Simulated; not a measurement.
What PBE and RPA@PBE cost for Ir2O5

Ir2O5 has 7 atoms, and is taken here with a charge of −1 and with spin multiplicity 2. A run at the RPA@PBE/def2-TZVPD level (286 basis functions) took 32 s, on 4 threads of an Arm Neoverse V1, building on an earlier run. Every run below took under a minute.

Neighbour distances: Ir–Ir 2.33 Å, Ir–O 1.72 to 1.96 Å, O–O 1.44 Å. Single points, run with an electronic-structure code. Settings: def2-TZVPD (286 functions); unrestricted; no search from other starts; core potential; started from an earlier run. Each run used 4 threads of an Arm Neoverse V1.

Method      Energy (hartree)  Correlation energy (hartree)  Wall time  Notes
LDA         −582.17753        –                             6.0 s
PBE-D4      −584.81760        –                             13 s       also forces
r²SCAN-D4   −584.97650        –                             24 s
LC-ωPBE     −584.75030        –                             34 s
PBE0-D4     −584.58130        –                             28 s
r²SCANh-D4  −584.86003        –                             35 s
MP2         −583.43094        −2.23977                      32 s       5 frozen orbitals
RPA@PBE     −584.19308        −3.20195                      32 s       5 frozen orbitals

No ratio to PBE-D4 is drawn for the higher levels, since the runs differ in settings. ⟨S²⟩ of the unrestricted determinant reaches 2.01, against 0.75 for a pure spin state.

The RPA@PBE run was launched with:
    dft run in.yaml --threads 4 --pin off --events-out ev --progress --plain --max-ram 4787MiB

Each time is the wall time of a single run on a shared host, where other jobs can slow it. The times of the program are those of a development build of December 2026. The results hold for the settings shown, and need not be converged.
